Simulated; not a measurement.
The cost of calculations on K3Hg

The system is a crystal of composition K3Hg. A run at the r²SCAN level (4 atoms, 12×12×4 k mesh) took 72 s, on 1 thread of an AMD EPYC 9R45 (Zen 5). Every run below took under five minutes.

Cell: 4 atoms, space group P-6m2, edges of 4.670, 4.670 and 12.449 Å, angles of 90°, 90° and 120°, 58.78 Å³ per atom. Single points with forces, stress, bands on a path, DOS, Bader charges, populations and fields on a grid, computed with an electronic-structure code. Settings: a 12×12×4 k mesh; no spin polarisation. Hardware for each run: 1 thread of an AMD EPYC 9R45 (Zen 5).

Method  Basis        Gap (eV)  Pressure (GPa)  Largest force (eV/Å)  Wall time
PBE     PAW, 420 eV  none      0.0             0.000                 43 s
r²SCAN  PAW, 500 eV  none      −0.1            0.088                 72 s

No cost ratio is given, since the runs differ in settings.

The r²SCAN run was launched with:
    dft run input.yaml --threads 1 --pin off --max-ram 2560MiB --backend cpu --events-out ev --progress --plain --runs-dir out

Times are wall-clock times, each measured once on a shared host, where other jobs can slow it. The program was a development build of December 2026, and later builds may differ in speed. Results belong to these settings; their convergence is not shown here.
